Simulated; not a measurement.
# Timings for AuCl4: PBE, CCSD(T) and more

AuCl4 has 5 atoms, and is taken here with a charge of −1 and with spin multiplicity 1. A run at the CCSD(T)/def2-SVPD level (143 basis functions) took 22 s, on 4 threads of an AMD EPYC 7B13 (Zen 3), building on an earlier run.

Neighbour distances: Au–Cl 2.33 Å. Single points, computed with an electronic-structure code. Settings: no search from other starts; core potential; started from an earlier run. Each one ran with 4 threads of an AMD EPYC 7B13 (Zen 3).

| Method | Basis | Energy (hartree) | Correlation energy (hartree) | HOMO–LUMO gap (eV) | Wall time | Notes |
| --- | --- | --- | --- | --- | --- | --- |
| PBE-D4 | def2-TZVPD (227 functions) | −1976.11773 | – | 1.89 | 2.5 s | also forces |
| B97M-V | def2-TZVPD (227 functions) | −1976.32299 | – | 2.29 | 7.0 s |  |
| r²SCAN-D4 | def2-TZVPD (227 functions) | −1976.75991 | – | 2.14 | 4.7 s |  |
| HF | def2-TZVPD (227 functions) | −1972.99289 | – | 10.32 | 2.7 s |  |
| B3LYP-D4 | def2-TZVPD (227 functions) | −1976.92721 | – | 3.46 | 3.7 s |  |
| LC-ωPBE | def2-TZVPD (227 functions) | −1976.31680 | – | 8.54 | 2.9 s |  |
| PBE0-D4 | def2-TZVPD (227 functions) | −1976.20318 | – | 3.90 | 3.8 s |  |
| MP2 | def2-TZVPD (227 functions) | −1974.24529 | −1.25240 | – | 3.6 s | 20 frozen orbitals |
| RPA@PBE | def2-TZVPD (227 functions) | −1974.77480 | −1.85979 | – | 5.0 s | 20 frozen orbitals |
| CCSD(T) | def2-SVPD (143 functions) | −1973.42923 | −1.05465 | – | 22 s | 20 frozen orbitals |

No ratio to PBE-D4/def2-TZVPD is drawn for the higher levels, since the runs differ in settings.

The CCSD(T)/def2-SVPD run was launched with `dft run in.yaml --threads 4 --pin off --events-out ev --progress --plain --max-ram 3916MiB`.

Each time is the wall time of a single run on a shared host, where other jobs can slow it. The program was a development build of December 2026, and later builds may differ in speed. The results hold for the settings shown, and need not be converged.
